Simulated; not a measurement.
# C2H5NSeSi at 11 levels of theory: results, times and hardware

C2H5NSeSi (SMILES N=C=C([SiH3])[SeH]) has 10 atoms, and is taken here as neutral and with spin multiplicity 1. A run at the CCSD(T)/def2-TZVPP level (253 basis functions) needed 4.0 min, on 4 threads of an Arm Neoverse V1. Every run below took under five minutes.

Neighbour distances include: C–Se 1.92 Å, Si–C 1.85 Å, C–N 1.21 Å, C–C 1.31 Å. Single points, computed with an electronic-structure code. Each run used 4 threads of an Arm Neoverse V1.

| Method | Basis | Energy (hartree) | Correlation energy (hartree) | HOMO–LUMO gap (eV) | Dipole (D) | Wall time | Notes |
| --- | --- | --- | --- | --- | --- | --- | --- |
| LDA | def2-TZVPP (253 functions) | −2819.27002 | – | 3.52 | – | 1.6 s |  |
| revPBE-D4 | def2-TZVPP (253 functions) | −2824.76286 | – | 3.65 | – | 2.5 s |  |
| B97M-V | def2-TZVPP (253 functions) | −2824.51257 | – | 4.27 | – | 11 s |  |
| r²SCAN-D4 | def2-TZVPP (253 functions) | −2824.91716 | – | 4.03 | 1.95 | 6.5 s | also forces |
| HSE06-D4 | def2-TZVPP (253 functions) | −2824.45857 | – | 4.96 | – | 4.4 s |  |
| PBE0-D4 | def2-TZVPP (253 functions) | −2824.46969 | – | 5.73 | – | 4.1 s |  |
| r²SCAN0-D4 | def2-TZVPP (253 functions) | −2824.88485 | – | 5.99 | – | 7.0 s |  |
| PBE-QIDH | def2-TZVPP (253 functions) | −2824.03453 | – | – | – | 7.5 s | 17 frozen orbitals |
| MP2 | def2-QZVPP (480 functions) | −2823.19820 | −1.25110 | – | – | 30 s | 17 frozen orbitals |
| RPA@PBE | def2-TZVPP (253 functions) | −2823.28108 | −1.46497 | – | – | 6.5 s | 17 frozen orbitals |
| CCSD(T) | def2-TZVPP (253 functions) | −2822.86743 | −0.98247 | – | – | 4.0 min | 17 frozen orbitals |

With matching settings and hardware, PBE-QIDH/def2-TZVPP took about 4.8 times as long as LDA/def2-TZVPP, RPA@PBE/def2-TZVPP about 4.2 times and CCSD(T)/def2-TZVPP about 150 times. No ratio to LDA/def2-TZVPP is drawn for r²SCAN-D4/def2-TZVPP or MP2/def2-QZVPP, since the runs differ in settings.

Times are wall-clock times, each measured once on a shared host, where other jobs can slow it. The program was a development build of December 2026, and later builds may differ in speed. Unless noted, its times include a search for a lower state from other starts. The results hold for the settings shown, and need not be converged.
